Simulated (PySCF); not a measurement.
# C3H4BrNOSi at 3 levels of theory: results, times and hardware

C3H4BrNOSi (SMILES C=C(C#N)O[SiH2]Br) has 11 atoms, and is taken here as neutral and with spin multiplicity 1. An NMR calculation at the PBE0/pcSseg-1 level (170 basis functions) needed 43 s in PySCF, on 1 thread of an Arm Neoverse N1. Every run below took under five minutes.

Neighbour distances include: Si–Br 2.19 Å, Si–O 1.62 Å, C–O 1.35 Å, C–N 1.15 Å. NMR calculations with field gradients, computed with PySCF 2.14.0 (with in-house routines). Settings: density fitting. Each run used 1 thread of an Arm Neoverse N1.

| Method | Basis | Mean C shielding (ppm) | Mean H shielding (ppm) | HOMO–LUMO gap (eV) | Wall time | Notes |
| --- | --- | --- | --- | --- | --- | --- |
| B3LYP | def2-SVP (140 functions) | 75.5 | 26.16 | 5.86 | 27 s | continuum solvent, methanol |
| CAM-B3LYP | aug-pcSseg-1 (249 functions) | 56.3 | 26.03 | 8.62 | 84 s |  |
| PBE0 | pcSseg-1 (170 functions) | 61.4 | 25.95 | 6.30 | 43 s | also fields on a grid |

No ratio to B3LYP/def2-SVP is drawn for CAM-B3LYP/aug-pcSseg-1 or PBE0/pcSseg-1, since the runs differ in settings.

Times are wall-clock times, each measured once on a host shared with other jobs, which makes it rough. The results hold for the settings shown, and need not be converged.
